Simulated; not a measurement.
# The cost of calculations on C4BrCoO4

C4BrCoO4 has 10 atoms, and is taken here with a charge of −1 and with spin multiplicity 2. A run at the PBE0-D4/def2-SVP level (175 basis functions) took 9.5 s, on 4 threads of an Arm Neoverse V2. Every run below took under a minute.

Neighbour distances: Co–Br 2.40 Å, Co–C 1.76 to 1.82 Å, C–O 1.14 Å. Single points, computed with an electronic-structure code. Settings: def2-SVP (175 functions); unrestricted; no search from other starts. Hardware for each run: 4 threads of an Arm Neoverse V2.

| Method | Energy (hartree) | Wall time | Notes |
| --- | --- | --- | --- |
| PBE-D4 | −4408.52119 | 5.0 s | started from an earlier run |
| r²SCAN-D4 | −4409.35262 | 13 s | started from an earlier run |
| PBE0-D4 | −4408.53003 | 9.5 s |  |

No ratio to PBE-D4 is drawn for r²SCAN-D4 or PBE0-D4, because of different settings or a start from an earlier run. The highest filled level lies above zero in at least one run, where the extra charge is then held only by the finite basis.

The PBE0-D4 run was launched with `dft run in.yaml --threads 4 --pin off --events-out ev --progress --plain --max-ram 4787MiB`.

Each time is the wall time of a single run on a host shared with other jobs, which makes it rough. The program was a development build of December 2026, and later builds may differ in speed. Results belong to these settings; their convergence is not shown here.
